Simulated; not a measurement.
# The cost of calculations on CH6ClSi

CH6ClSi has 9 atoms, and is taken here as neutral and with spin multiplicity 2. A run at the CCSD(T)/def2-TZVPP level (199 basis functions) finished in 1.9 min, on 4 threads of an Arm Neoverse V1.

Neighbour distances: Si–Cl 2.49 Å, C–Cl 1.96 Å, Si–H 1.49 Å, C–H 1.08 Å. The geometry comes from a search for a transition state. Single points, run with an electronic-structure code. Settings: unrestricted. Each one ran with 4 threads of an Arm Neoverse V1.

| Method | Basis | Energy (hartree) | Correlation energy (hartree) | Wall time | Notes |
| --- | --- | --- | --- | --- | --- |
| BLYP-D4 | def2-TZVPP (199 functions) | −791.34376 | – | 1.9 s |  |
| PBE-D4 | def2-TZVPP (199 functions) | −790.96908 | – | 1.9 s |  |
| B97M-V | def2-TZVPP (199 functions) | −791.16814 | – | 8.5 s |  |
| r²SCAN-D4 | def2-TZVPP (199 functions) | −791.28327 | – | 4.5 s |  |
| HF | STO-3G (29 functions) | −780.96995 | – | 0.10 s |  |
| B3LYP-D4 | def2-TZVPP (199 functions) | −791.41946 | – | 2.8 s |  |
| PBE0-D4 | def2-TZVPP (199 functions) | −791.03955 | – | 2.8 s |  |
| ωB97M-V | def2-TZVPP (199 functions) | −791.27048 | – | 9.0 s |  |
| B2PLYP | def2-TZVPP (199 functions) | −791.06498 | – | 3.9 s | 11 frozen orbitals |
| MP2 | def2-QZVPP (377 functions) | −790.31471 | −0.54606 | 13 s | 11 frozen orbitals |
| RPA@PBE | def2-TZVPP (199 functions) | −790.62269 | −0.92368 | 3.4 s | 11 frozen orbitals |
| CCSD(T) | def2-TZVPP (199 functions) | −790.32833 | −0.58465 | 1.9 min | 11 frozen orbitals |

No ratio to PBE-D4/def2-TZVPP is drawn for the higher levels, because of different settings or searches for a lower state.

The CCSD(T)/def2-TZVPP run was launched with `dft run in.yaml --threads 4 --pin off --events-out ev --progress --plain --max-ram 9574MiB`.

Times are wall-clock times, each measured once on a host shared with other jobs, which makes it rough. The times of the program are those of a development build of December 2026. Unless noted, its times include a search for a lower state from other starts. The results hold for the settings shown, and need not be converged.
